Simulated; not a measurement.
# What PBEsol and HSE06 cost for GaN

The system is a periodic cell of composition GaN. A run at the HSE06 level (96 atoms, 1×1×1 k mesh) needed 49 s, on one NVIDIA GB300 GPU and 8 threads of an Arm Neoverse V2. Every run below took under a minute.

Cell: 96 atoms, space group P1, edges of 9.682, 11.180 and 10.516 Å, angles of 90°, 11.86 Å³ per atom. Single points with forces, populations and analysis of states, computed with an electronic-structure code. Settings: plane waves to 420 eV with PAW; a 1×1×1 k mesh; no spin polarisation. Each one ran with one NVIDIA GB300 GPU and 8 threads of an Arm Neoverse V2.

| Method | Gap (eV) | Largest force (eV/Å) | Wall time | Notes |
| --- | --- | --- | --- | --- |
| PBEsol | 1.01 | 8.416 | 3.7 s | also stress |
| HSE06 | 2.23 | 8.978 | 49 s |  |

No ratio is drawn from the two times, since the runs differ in settings. From PBEsol to HSE06 the gap goes from 1.01 to 2.23 eV. The forces show that the atoms are well away from equilibrium.

Times are wall-clock times, each measured once on a shared host, where other jobs can slow it. Other jobs may have used the GPU too. The program was a development build of December 2026, and later builds may differ in speed. Gaps are read on the k mesh, which can miss the band edges. Results belong to these settings; their convergence is not shown here.
